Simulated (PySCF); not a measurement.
# The cost of calculations on C7H4ClFO

C7H4ClFO (SMILES O=C(Cl)c1ccccc1F) has 14 atoms, and is taken here as neutral and with spin multiplicity 1. An NMR calculation at the PBE0/pcSseg-2 level (423 basis functions) took 3.3 min in PySCF, on 2 threads of an Intel Xeon at 2.5 GHz.

Neighbour distances include: C–Cl 1.77 Å, C–F 1.33 Å, C–O 1.19 Å, C–C 1.38 to 1.48 Å. NMR calculations, computed with PySCF 2.14.0 (with in-house routines). Settings: pcSseg-2 (423 functions); density fitting. Hardware for each run: 2 threads of an Intel Xeon at 2.5 GHz.

| Method | Mean C shielding (ppm) | Mean H shielding (ppm) | HOMO–LUMO gap (eV) | Wall time | Notes |
| --- | --- | --- | --- | --- | --- |
| KT3 | 46.2 | 24.20 | 3.83 | 3.7 min |  |
| B97-2 | 39.9 | 23.96 | 5.41 | 3.1 min |  |
| PBE0 | 37.7 | 23.77 | 5.69 | 3.3 min | also field gradients |
| ωB97X-D | 36.2 | 23.86 | 9.17 | 4.1 min |  |

At the same numerical settings on the same kind of machine, ωB97X-D took about 1.1 times as long as KT3. No ratio to KT3 is drawn for PBE0, since the runs differ in settings.

Each time is the wall time of a single run on a host shared with other jobs, which makes it rough. The results hold for the settings shown, and need not be converged.
